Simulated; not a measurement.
# Ga63CAs64: results and run times by method

The system is a supercell of composition Ga63CAs64 with a charge of −1 per cell. A run at the HSE06 level (128 atoms, 1×1×1 shifted k mesh) took 5.9 min, on one NVIDIA GB300 GPU and 8 threads of an Arm Neoverse V2. Every run below took under ten minutes.

Cell: 128 atoms, edges of 16.009 Å, angles of 60°, 22.67 Å³ per atom. Single point with forces, populations and analysis of states, run with an electronic-structure code. Settings: plane waves to 420 eV with PAW; a 1×1×1 shifted k mesh; no spin polarisation; symmetry off. HSE06 took 5.9 min on one NVIDIA GB300 GPU and 8 threads of an Arm Neoverse V2. Result: largest force 0.181 eV/Å.

At one k point in this cell, the results of HSE06 may be off.

Starting cell: 128 atoms, edges of 16.009 Å, angles of 60°, 22.67 Å³ per atom. Its atoms' positions may differ from those above. Relaxation of the atoms, run with an electronic-structure code. Further output: populations. Settings: plane waves to 420 eV with PAW; a 1×1×1 shifted k mesh; no spin polarisation; symmetry off. PBEsol took 23 s on one NVIDIA GB300 GPU and 8 threads of an Arm Neoverse V2. Result: gap 0.50 eV.

The HSE06 run was launched with `dft run in.yaml --threads 8 --pin off --max-ram 118750MiB --runs-dir r --events-out ev --progress --plain --backend cuda --devices 0,`.

Times are wall-clock times, each measured once on a shared host, where other jobs can slow it. Other jobs may have used the GPU too. The program was a development build of December 2026, and later builds may differ in speed. Gaps lie between the cell's highest filled and lowest empty level on the k mesh. Results belong to these settings; their convergence is not shown here.
